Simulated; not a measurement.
The cost of calculations on C2H7GaSi

C2H7GaSi (SMILES C=[C]([SiH3])[GaH2]) has 11 atoms, and is taken here as neutral and with spin multiplicity 1. A run at the CCSD(T)/def2-TZVPP level (250 basis functions) needed 83 s, on 4 threads of an Intel Xeon Platinum 8488C (Sapphire Rapids). Every run below took under five minutes.

Neighbour distances include: Ga–C 1.96 Å, Si–C 1.86 Å, C–C 1.34 Å, Ga–H 1.57 Å. Single points, computed with an electronic-structure code. Each run used 4 threads of an Intel Xeon Platinum 8488C (Sapphire Rapids).

Method     Basis                       Energy (hartree)  Correlation energy (hartree)  HOMO–LUMO gap (eV)  Dipole (D)  Wall time  Notes
BLYP-D4    def2-TZVPP (250 functions)  −2294.79596       –                             3.73                –           1.4 s
revPBE-D4  def2-TZVPP (250 functions)  −2294.55634       –                             3.81                –           1.4 s
B97M-V     def2-TZVPP (250 functions)  −2294.32067       –                             4.16                –           5.5 s
r²SCAN-D4  def2-TZVPP (250 functions)  −2294.66865       –                             4.18                0.88        3.0 s      also forces
HSE06-D4   def2-TZVPP (250 functions)  −2294.27131       –                             5.01                –           3.5 s
PBE0-D4    def2-TZVPP (250 functions)  −2294.28435       –                             5.77                –           2.3 s
ωB97X-V    def2-TZVPP (250 functions)  −2294.51202       –                             10.04               –           6.0 s
B2PLYP     def2-TZVPP (250 functions)  −2294.19327       –                             –                   –           3.9 s      16 frozen orbitals
MP2        def2-QZVPP (483 functions)  −2293.00337       −0.96059                      –                   –           28 s       16 frozen orbitals
RPA@PBE    def2-TZVPP (250 functions)  −2293.09810       −1.17548                      –                   –           3.7 s      16 frozen orbitals
CCSD(T)    def2-TZVPP (250 functions)  −2292.74565       −0.75595                      –                   –           83 s       16 frozen orbitals

On like hardware and at like settings, B2PLYP/def2-TZVPP took about 2.7 times as long as BLYP-D4/def2-TZVPP, RPA@PBE/def2-TZVPP about 2.5 times and CCSD(T)/def2-TZVPP about 57 times. No ratio to BLYP-D4/def2-TZVPP is drawn for r²SCAN-D4/def2-TZVPP or MP2/def2-QZVPP, since the runs differ in settings.

The CCSD(T)/def2-TZVPP run was launched with:
    dft run in.yaml --threads 4 --pin off --events-out ev --progress --plain --max-ram 10444MiB

Each time is the wall time of a single run on a shared host, where other jobs can slow it. The times of the program are those of a development build of December 2026. Unless noted, its times include a search for a lower state from other starts. Results belong to these settings; their convergence is not shown here.
